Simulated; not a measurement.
How long does r²SCAN take for Ir4O7?

The system is a supercell of composition Ir4O7. A run at the r²SCAN level (11 atoms, 4×4×4 k mesh) finished in 14 s, on 4 threads of an Intel Xeon Platinum 8259CL (Cascade Lake). Every run below took under a minute.

Cell: 11 atoms, edges of 5.534, 5.534 and 6.404 Å, angles of 54.6°, 54.6° and 70.7°, 11.86 Å³ per atom. Single points with forces, computed with an electronic-structure code. Settings: no spin polarisation. Each run used 4 threads of an Intel Xeon Platinum 8259CL (Cascade Lake).

Method  Basis                         k mesh  Gap (eV)  Largest force (eV/Å)  Wall time
LDA     PAW (an earlier set), 420 eV  4×4×4   none      0.513                 4.4 s
PBE     PAW (an earlier set), 420 eV  7×7×7   none      0.033                 20 s
r²SCAN  PAW (an earlier set), 500 eV  4×4×4   none      0.180                 14 s

No ratio to PBE is drawn for r²SCAN, since the runs differ in settings.

The r²SCAN run was launched with:
    dft run input.yaml --threads 4 --pin off --max-ram 9420MiB --backend cpu --events-out ev --progress --plain --runs-dir out

Times are wall-clock times, each measured once on a host shared with other jobs, which makes it rough. The program was a development build of December 2026, and later builds may differ in speed. The results hold for the settings shown, and need not be converged.
